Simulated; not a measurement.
# The cost of calculations on Sn2GeH6

Sn2GeH6 has 9 atoms, and is taken here as neutral and with spin multiplicity 1. A run at the r²SCAN-D4/def2-SVP level (114 basis functions) finished in 1.4 s, on 2 threads of an Intel Xeon 6975P-C (Granite Rapids). Every run below took under ten seconds.

Neighbour distances: Sn–Ge 2.73 to 2.78 Å, Sn–H 1.76 to 1.80 Å, Ge–H 1.58 Å. Single points, run with an electronic-structure code. Each one ran with 2 threads of an Intel Xeon 6975P-C (Granite Rapids).

| Method | Basis | Energy (hartree) | HOMO–LUMO gap (eV) | Wall time | Notes |
| --- | --- | --- | --- | --- | --- |
| r²SCAN-D4 | def2-SVP (114 functions) | −2509.01882 | 2.03 | 1.4 s | no search from other starts; core potential |
| HF | STO-3G (78 functions) | −13981.71273 | – | 0.84 s |  |

No cost ratio is given, since the runs differ in settings.

The r²SCAN-D4/def2-SVP run was launched with `dft run input.yaml --threads 2 --pin off --max-ram 4350MiB --events-out events.jsonl --progress --plain --runs-dir runs`.

Times are wall-clock times, each measured once on a host shared with other jobs, which makes it rough. The times of the program are those of a development build of December 2026. Unless noted, its times include a search for a lower state from other starts. The results hold for the settings shown, and need not be converged.
